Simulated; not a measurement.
# The cost of calculations on Rb3Pt

The system is a crystal of composition Rb3Pt. A relaxation of cell and atoms at the r²SCAN level (4 atoms, 10×10×10 k mesh) needed 2.4 min, on 1 thread of a virtual AMD Turin (Zen 5).

Starting cell: 4 atoms, space group Fm-3m, edges of 6.313 Å, angles of 60°, 44.47 Å³ per atom. Relaxations of cell and atoms, computed with an electronic-structure code. Settings: a 10×10×10 k mesh; no spin polarisation.
- PBE (plane waves to 420 eV with PAW): 57 s on 1 thread of an Arm Neoverse V2; relaxed volume 40.09 Å³/atom, no gap
- r²SCAN (plane waves to 500 eV with PAW): 2.4 min on 1 thread of a virtual AMD Turin (Zen 5); relaxed volume 37.45 Å³/atom, no gap

No ratio is drawn from the two times, since the runs differ in hardware and settings.

The r²SCAN run was launched with `dft run input.yaml --threads 1 --pin off --max-ram 3072MiB --backend cpu --events-out ev --progress --plain --runs-dir out`.

Each time is the wall time of a single run on a host shared with other jobs, which makes it rough. The times of the program are those of a development build of December 2026. The results hold for the settings shown, and need not be converged.
